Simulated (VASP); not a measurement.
# Timings for Y7Rh3: PBE and r²SCAN

The system is a crystal of composition Y7Rh3. A run at the r²SCAN level (20 atoms, 4×4×6 k mesh) needed 97 min in VASP, with 1 MPI rank on an Intel Xeon.

Cell: 20 atoms, space group P6_3mc, edges of 9.814, 9.814 and 6.239 Å, angles of 90°, 90° and 120°, 26.02 Å³ per atom. Single points with forces and stress, computed with VASP 6.6.1. Settings: no spin polarisation. Hardware for each run: 1 MPI rank on an Intel Xeon.
- PBE (plane waves to 500 eV with PAW (Rh_pv, Y_sv); 3×3×4 mesh): 23 min; no gap, pressure 0.2 GPa, largest force 0.128 eV/Å
- r²SCAN (plane waves to 440 eV with PAW (Rh_pv, Y_sv); 4×4×6 mesh; also field gradients): 97 min; no gap, pressure 0.0 GPa, largest force 0.017 eV/Å

No cost ratio is given, since the runs differ in settings. The time of r²SCAN includes a first step with PBE, which took 30 min.

Each step of the r²SCAN run was launched with `mpirun -np 1 vasp_std > vasp.out`.

Times are wall-clock times, each measured once on a shared host, where other jobs can slow it. The results hold for the settings shown, and need not be converged.
